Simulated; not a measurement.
# CH5NSSn at 8 levels of theory: results, times and hardware

CH5NSSn (SMILES N=[C](S)[SnH3]) has 9 atoms, and is taken here as neutral and with spin multiplicity 1. A run at the CCSD(T)/def2-TZVPP level (224 basis functions) needed 91 s, on 4 threads of an Arm Neoverse V2.

Neighbour distances include: Sn–C 2.17 Å, C–S 1.77 Å, C–N 1.26 Å, Sn–H 1.70 to 1.71 Å. Single points, run with an electronic-structure code. Settings: core potential. Hardware for each run: 4 threads of an Arm Neoverse V2.

| Method | Basis | Energy (hartree) | Correlation energy (hartree) | HOMO–LUMO gap (eV) | Dipole (D) | Wall time | Notes |
| --- | --- | --- | --- | --- | --- | --- | --- |
| PBE-D4 | def2-TZVPP (224 functions) | −708.07198 | – | 4.14 | 2.48 | 1.9 s | also forces |
| r²SCAN-D4 | def2-TZVPP (224 functions) | −708.35757 | – | 4.54 | 2.66 | 3.7 s | also forces |
| PBE0-D4 | def2-TZVPP (224 functions) | −708.11571 | – | 6.39 | – | 2.2 s |  |
| ωB97M-V | def2-TZVPP (224 functions) | −708.24102 | – | 10.25 | 2.90 | 9.0 s | also forces |
| ωB97X-V | def2-TZVPP (224 functions) | −708.24768 | – | 10.66 | – | 6.0 s |  |
| B2PLYP | def2-TZVPP (224 functions) | −707.93828 | – | – | – | 4.0 s | 11 frozen orbitals |
| MP2 | def2-QZVPP (416 functions) | −707.24985 | −1.12908 | – | – | 12 s | 11 frozen orbitals |
| CCSD(T) | def2-TZVPP (224 functions) | −707.04993 | −0.94679 | – | – | 91 s | 11 frozen orbitals |

With matching settings and hardware, r²SCAN-D4/def2-TZVPP took about 2.0 times as long as PBE-D4/def2-TZVPP, and ωB97M-V/def2-TZVPP about 4.9 times. No ratio to PBE-D4/def2-TZVPP is drawn for the other higher levels, since the runs differ in settings.

The CCSD(T)/def2-TZVPP run was launched with `dft run in.yaml --threads 4 --pin off --events-out ev --progress --plain --max-ram 10444MiB`.

Each time is the wall time of a single run on a host shared with other jobs, which makes it rough. The program was a development build of December 2026, and later builds may differ in speed. Unless noted, its times include a search for a lower state from other starts. Results belong to these settings; their convergence is not shown here.
